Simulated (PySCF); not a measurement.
What PBE and B3LYP cost for C9H6O2

C9H6O2 (SMILES O=c1ccoc2ccccc12) has 17 atoms, and is taken here as neutral and with spin multiplicity 1. An NMR calculation at the B3LYP/pcSseg-1 level (217 basis functions) needed 59 s in PySCF, on 1 thread of an Intel Xeon at 2.3 GHz. Every run below took under five minutes.

Neighbour distances: C–O 1.22 to 1.36 Å, C–C 1.34 to 1.48 Å, C–H 1.08 Å. NMR calculations, computed with PySCF 2.14.0 (with in-house routines). Settings: pcSseg-1 (217 functions); density fitting. Each run used 1 thread of an Intel Xeon at 2.3 GHz.

Method  Mean C shielding (ppm)  Mean H shielding (ppm)  HOMO–LUMO gap (eV)  Wall time
PBE     42.8                    24.01                   3.08                1.7 min
B3LYP   39.0                    24.21                   5.11                59 s
PBE0    44.8                    23.96                   5.50                65 s

No ratio to PBE is drawn for B3LYP or PBE0, because of possibly different loads on the hosts.

Times are wall-clock times, each measured once on a host shared with other jobs, which makes it rough. Results belong to these settings; their convergence is not shown here.
